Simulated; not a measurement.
How long does CCSD(T) take for C2H7FSi2?

C2H7FSi2 (SMILES FC1[SiH2]C1[SiH3]) has 12 atoms, and is taken here as neutral and with spin multiplicity 1. A run at the CCSD(T)/def2-TZVPP level (275 basis functions) took 2.9 min, on 4 threads of an Arm Neoverse V2. Every run below took under five minutes.

Neighbour distances include: Si–C 1.85 to 1.86 Å, C–F 1.37 Å, C–C 1.53 Å, Si–H 1.48 to 1.49 Å. Single points, computed with an electronic-structure code. Each one ran with 4 threads of an Arm Neoverse V2.

Method      Basis                       Energy (hartree)  Correlation energy (hartree)  HOMO–LUMO gap (eV)  Dipole (D)  Wall time  Notes
LDA         def2-TZVPP (275 functions)  −755.57043        –                             4.81                –           1.3 s
BLYP-D4     def2-TZVPP (275 functions)  −759.24477        –                             4.84                –           2.3 s
B97M-V      def2-TZVPP (275 functions)  −759.10581        –                             5.28                –           9.0 s
r²SCAN-D4   def2-TZVPP (275 functions)  −759.14523        –                             5.35                1.26        5.5 s      also forces
HSE06-D4    def2-TZVPP (275 functions)  −758.83365        –                             6.05                –           3.4 s
PBE0-D4     def2-TZVPP (275 functions)  −758.85650        –                             6.82                –           3.1 s
r²SCANh-D4  def2-TZVPP (275 functions)  −759.13350        –                             6.06                –           5.5 s
B2PLYP      def2-TZVPP (275 functions)  −758.91242        –                             –                   –           6.0 s      13 frozen orbitals
MP2         def2-QZVPP (521 functions)  −758.06858        −0.89554                      –                   –           23 s       13 frozen orbitals
RPA@PBE     def2-TZVPP (275 functions)  −758.49215        −1.41255                      –                   –           4.9 s      13 frozen orbitals
CCSD(T)     def2-TZVPP (275 functions)  −758.06452        −0.91749                      –                   –           2.9 min    13 frozen orbitals

At the same numerical settings on the same kind of machine, B2PLYP/def2-TZVPP took about 4.7 times as long as LDA/def2-TZVPP, RPA@PBE/def2-TZVPP about 3.7 times and CCSD(T)/def2-TZVPP about 130 times. No ratio to LDA/def2-TZVPP is drawn for r²SCAN-D4/def2-TZVPP or MP2/def2-QZVPP, since the runs differ in settings.

The CCSD(T)/def2-TZVPP run was launched with:
    dft run in.yaml --threads 4 --pin off --events-out ev --progress --plain --max-ram 10444MiB

Times are wall-clock times, each measured once on a shared host, where other jobs can slow it. The program was a development build of December 2026, and later builds may differ in speed. Unless noted, its times include a search for a lower state from other starts. The results hold for the settings shown, and need not be converged.
